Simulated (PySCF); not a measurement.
# C5H7FO: results and run times by method

C5H7FO (SMILES CC(O)C1C=C1F) has 14 atoms, and is taken here as neutral and with spin multiplicity 1. An NMR calculation at the B3LYP/pcSseg-1 level (154 basis functions) needed 13 s in PySCF, on 1 thread of an Arm Neoverse V2.

Neighbour distances include: C–F 1.31 Å, C–O 1.41 Å, C–C 1.30 to 1.53 Å, O–H 0.96 Å. NMR calculations, run with PySCF 2.14.0 (with in-house routines). Settings: pcSseg-1 (154 functions); density fitting. Hardware for each run: 1 thread of an Arm Neoverse V2.

| Method | Mean C shielding (ppm) | Mean H shielding (ppm) | HOMO–LUMO gap (eV) | Wall time | Notes |
| --- | --- | --- | --- | --- | --- |
| B3LYP | 105.9 | 29.55 | 7.15 | 13 s | continuum solvent, tetrahydrofuran |
| WP04 | 99.0 | 29.78 | 6.62 | 12 s | continuum solvent, benzene |

No cost ratio is given, since the runs differ in settings.

Each time is the wall time of a single run on a shared host, where other jobs can slow it. The results hold for the settings shown, and need not be converged.
